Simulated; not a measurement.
# Timings for Al2: PBE, RPA@PBE and more

Al2 has 2 atoms, and is taken here as neutral and with spin multiplicity 1. A run at the RPA@PBE/cc-pVTZ level (68 basis functions) finished in 14 s, on 1 thread of an AMD EPYC 9R14 (Zen 4).

Neighbour distances: Al–Al 2.48 Å. Single points, computed with an electronic-structure code.

| Method | Basis | Energy (hartree) | Correlation energy (hartree) | Dipole (D) | Wall time | Hardware | Notes |
| --- | --- | --- | --- | --- | --- | --- | --- |
| PBE | cc-pVTZ (68 functions) | −484.51452 | – | – | 9.0 s | 1 thread, AMD EPYC 9R14 (Zen 4) | unrestricted |
| r²SCAN | cc-pVTZ (68 functions) | −484.72641 | – | 0.00 | 20 s | 1 thread, AMD EPYC 9R14 (Zen 4) | unrestricted; also forces |
| HF | cc-pVTZ (68 functions) | −483.78281 | – | – | 3.0 s | 1 thread, AMD EPYC 9R14 (Zen 4) | unrestricted |
| B3LYP | cc-pVTZ (68 functions) | −484.82045 | – | – | 23 s | 1 thread, AMD EPYC 9R14 (Zen 4) | unrestricted |
| HSE06 | cc-pVTZ (68 functions) | −484.54233 | – | – | 14 s | 1 thread, AMD EPYC 9R14 (Zen 4) | unrestricted |
| ωB97M-V | cc-pVTZ (68 functions) | −484.74116 | – | 0.73 | 31 s | 1 thread, AMD EPYC 9R14 (Zen 4) | unrestricted; also forces |
| B2PLYP | cc-pVTZ (68 functions) | −484.54144 | – | – | 10 s | 1 thread, AMD EPYC 9R14 (Zen 4) | 10 frozen orbitals; unrestricted |
| B2PLYP | def2-QZVPP (140 functions) | −484.54976 | – | – | 11 s | 1 × NVIDIA H100 + 2 threads, AMD EPYC 7R13 (Zen 3) | 10 frozen orbitals; unrestricted |
| MP2 | cc-pVTZ-DK (68 functions) | −484.71635 | −0.10391 | – | 0.96 s | 1 thread, AMD EPYC 9R14 (Zen 4) | 10 frozen orbitals |
| RPA@PBE | cc-pVTZ (68 functions) | −483.98784 | −0.23836 | – | 14 s | 1 thread, AMD EPYC 9R14 (Zen 4) | 10 frozen orbitals; unrestricted |

No ratio to PBE/cc-pVTZ is drawn for the higher levels, because of different hardware or settings or searches for a lower state. ⟨S²⟩ of the unrestricted determinant reaches 1.26, against 0.00 for a pure spin state.

The RPA@PBE/cc-pVTZ run was launched with `dft run in.yaml --threads 1 --pin off --events-out ev --progress --plain --max-ram 2393MiB`.

Times are wall-clock times, each measured once on a host shared with other jobs, which makes it rough. Other jobs may have used the GPU too. The times of the program are those of a development build of December 2026. Unless noted, its times include a search for a lower state from other starts. Results belong to these settings; their convergence is not shown here.
